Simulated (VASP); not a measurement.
# Ge2Sb2 at 3 levels of theory: results, times and hardware

The system is an interface cell of composition Ge2Sb2. A run at the HSE06 level (4 atoms, 6×6×1 k mesh) finished in 40 min in VASP, with 1 MPI rank on an Intel Xeon.

Cell: 4 atoms, edges of 4.024, 4.024 and 20.530 Å, angles of 90°, 90° and 120°. Single points with forces and stress, run with VASP 6.6.1. Settings: no spin polarisation.

| Method | Basis | k mesh | Gap (eV) | Largest force (eV/Å) | Wall time | Hardware | Notes |
| --- | --- | --- | --- | --- | --- | --- | --- |
| PBE | PAW (Ge_d, Sb), 410 eV | 12×12×1 | 0.10 | 0.398 | 3.0 min | 1 MPI rank, Intel Xeon Platinum 8259CL (Cascade Lake) | also fields on a grid |
| r²SCAN+rVV10 | PAW (Ge_d, Sb), 450 eV | 12×12×1 | 0.12 | 0.134 | 9.5 min | 1 MPI rank, AMD EPYC (Zen 5) |  |
| HSE06 | PAW (Ge_d, Sb), 410 eV | 6×6×1 | 0.17 | 0.273 | 40 min | 1 MPI rank, Intel Xeon |  |

No ratio to PBE is drawn for r²SCAN+rVV10 or HSE06, since the runs differ in hardware and settings. The times of r²SCAN+rVV10 and HSE06 include a first step with PBE, which took 2.1 min and 63 s.

Each step of the HSE06 run was launched with `mpirun -np 1 vasp_std > vasp.out`.

Each time is the wall time of a single run on a host shared with other jobs, which makes it rough. Gaps lie between the cell's highest filled and lowest empty level on the k mesh. The results hold for the settings shown, and need not be converged.
